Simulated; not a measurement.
# The cost of calculations on CH3CuN

CH3CuN has 6 atoms, and is taken here with a charge of −1 and with spin multiplicity 1. A run at the r²SCAN-D4/def2-SVPD level (98 basis functions) took 6.7 s, on 1 thread of an AMD EPYC (Zen 3).

Neighbour distances: Cu–N 2.00 Å, C–N 1.17 Å, Cu–H 1.58 Å, C–H 1.07 Å. Single points, run with an electronic-structure code. Each one ran with 1 thread of an AMD EPYC (Zen 3).

| Method | Basis | Energy (hartree) | Wall time | Notes |
| --- | --- | --- | --- | --- |
| r²SCAN-D4 | def2-SVPD (98 functions) | −1734.77392 | 6.7 s | no search from other starts |
| HF | STO-3G (31 functions) | −1712.92165 | 3.9 s |  |

No ratio is drawn from the two times, since the runs differ in settings.

The r²SCAN-D4/def2-SVPD run was launched with `dft run input.yaml --threads 1 --pin off --max-ram 2610MiB --events-out events.jsonl --progress --plain --runs-dir runs`.

Times are wall-clock times, each measured once on a shared host, where other jobs can slow it. The program was a development build of December 2026, and later builds may differ in speed. Unless noted, its times include a search for a lower state from other starts. The results hold for the settings shown, and need not be converged.
